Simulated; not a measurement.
# The cost of calculations on C2H3OS

C2H3OS has 7 atoms, and is taken here with a charge of −1 and with spin multiplicity 1. A run at the CCSD(T)/def2-TZVPPD level (216 basis functions) needed 90 s, on 2 threads of an Intel Xeon Platinum 8259CL (Cascade Lake).

Neighbour distances include: C–S 1.70 Å, C–O 1.21 Å, C–C 1.26 Å, S–H 1.35 Å. No bond of normal length joins C2HOS and H2, which come within 2.45 Å. Single points, run with an electronic-structure code. Settings: def2-TZVPPD (216 functions). Each run used 2 threads of an Intel Xeon Platinum 8259CL (Cascade Lake).

| Method | Energy (hartree) | Correlation energy (hartree) | HOMO–LUMO gap (eV) | Wall time | Notes |
| --- | --- | --- | --- | --- | --- |
| PBE-D4 | −551.12857 | – | – | 4.0 s |  |
| r²SCAN-D4 | −551.35733 | – | – | 5.5 s |  |
| B3LYP-D4 | −551.49936 | – | – | 4.7 s |  |
| PBE0-D4 | −551.15203 | – | 3.43 | 3.8 s |  |
| ωB97M-V | −551.38380 | – | – | 14 s |  |
| CCSD(T) | −550.69021 | −0.82093 | – | 90 s | 8 frozen orbitals |

On like hardware and at like settings, r²SCAN-D4 took about 1.4 times as long as PBE-D4, ωB97M-V about 3.5 times and CCSD(T) about 22 times.

The CCSD(T) run was launched with `dft run in.yaml --threads 2 --pin off --events-out ev --progress --plain --max-ram 4352MiB`.

Times are wall-clock times, each measured once on a shared host, where other jobs can slow it. The times of the program are those of a development build of December 2026. Unless noted, its times include a search for a lower state from other starts. Results belong to these settings; their convergence is not shown here.
